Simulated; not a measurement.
# The cost of calculations on C2H2OS

C2H2OS (SMILES OC1=CS1) has 6 atoms, and is taken here as neutral and with spin multiplicity 1. A run at the CCSD(T)/def2-TZVPP level (163 basis functions) took 29 s, on 2 threads of an Arm Neoverse V1. Every run below took under a minute.

Neighbour distances include: C–S 1.77 to 1.89 Å, C–O 1.31 Å, C–C 1.28 Å, O–H 0.97 Å. Single points, run with an electronic-structure code. Hardware for each run: 2 threads of an Arm Neoverse V1.

| Method | Basis | Energy (hartree) | Correlation energy (hartree) | HOMO–LUMO gap (eV) | Dipole (D) | Wall time | Notes |
| --- | --- | --- | --- | --- | --- | --- | --- |
| BLYP-D4 | def2-TZVPP (163 functions) | −550.77168 | – | 2.65 | – | 1.8 s |  |
| revPBE-D4 | def2-TZVPP (163 functions) | −550.70348 | – | 2.72 | – | 1.6 s |  |
| B97M-V | def2-TZVPP (163 functions) | −550.67475 | – | 3.18 | – | 6.0 s |  |
| r²SCAN-D4 | def2-TZVPP (163 functions) | −550.68913 | – | 3.16 | 3.56 | 4.0 s | also forces |
| HSE06-D4 | def2-TZVPP (163 functions) | −550.47667 | – | 4.07 | – | 2.4 s |  |
| LC-ωPBE | def2-TZVPP (163 functions) | −550.57762 | – | 9.86 | – | 2.0 s |  |
| PBE0-D4 | def2-TZVPP (163 functions) | −550.49163 | – | 4.85 | – | 2.2 s |  |
| B2PLYP | def2-TZVPP (163 functions) | −550.55535 | – | – | – | 3.9 s | 8 frozen orbitals |
| MP2 | def2-QZVPP (301 functions) | −550.04262 | −0.77385 | – | – | 11 s | 8 frozen orbitals |
| RPA@PBE | def2-TZVPP (163 functions) | −550.33333 | −1.12664 | – | – | 3.9 s | 8 frozen orbitals |
| CCSD(T) | def2-TZVPP (163 functions) | −550.02448 | −0.77398 | – | – | 29 s | 8 frozen orbitals |

On like hardware and at like settings, B2PLYP/def2-TZVPP took about 2.2 times as long as BLYP-D4/def2-TZVPP, RPA@PBE/def2-TZVPP about 2.2 times and CCSD(T)/def2-TZVPP about 17 times. No ratio to BLYP-D4/def2-TZVPP is drawn for r²SCAN-D4/def2-TZVPP or MP2/def2-QZVPP, since the runs differ in settings.

Neighbour distances at the start include: C–S 1.79 to 1.93 Å, C–O 1.32 Å, C–C 1.30 Å, O–H 0.98 Å. Geometry optimisations, run with an electronic-structure code. Settings: def2-TZVP (142 functions).

| Method | Energy (hartree) | Correlation energy (hartree) | Dipole (D) | Wall time | Hardware |
| --- | --- | --- | --- | --- | --- |
| HF | −549.24974 | – | 3.72 | 18 s | 1 thread, Arm Neoverse V2 |
| PBE0-D4 | −550.48967 | – | 3.53 | 20 s | 2 threads, Arm Neoverse V1 |
| MP2 | −549.95940 | −0.71241 | – | 56 s | 1 thread, Arm Neoverse V2 |

No ratio to HF is drawn for PBE0-D4 or MP2, because of different hardware or settings or possibly different numbers of steps.

The CCSD(T)/def2-TZVPP run was launched with `dft run in.yaml --threads 2 --pin off --events-out ev --progress --plain --max-ram 4352MiB`.

Each time is the wall time of a single run on a shared host, where other jobs can slow it. The program was a development build of December 2026, and later builds may differ in speed. Unless noted, its times include a search for a lower state from other starts. The results hold for the settings shown, and need not be converged.
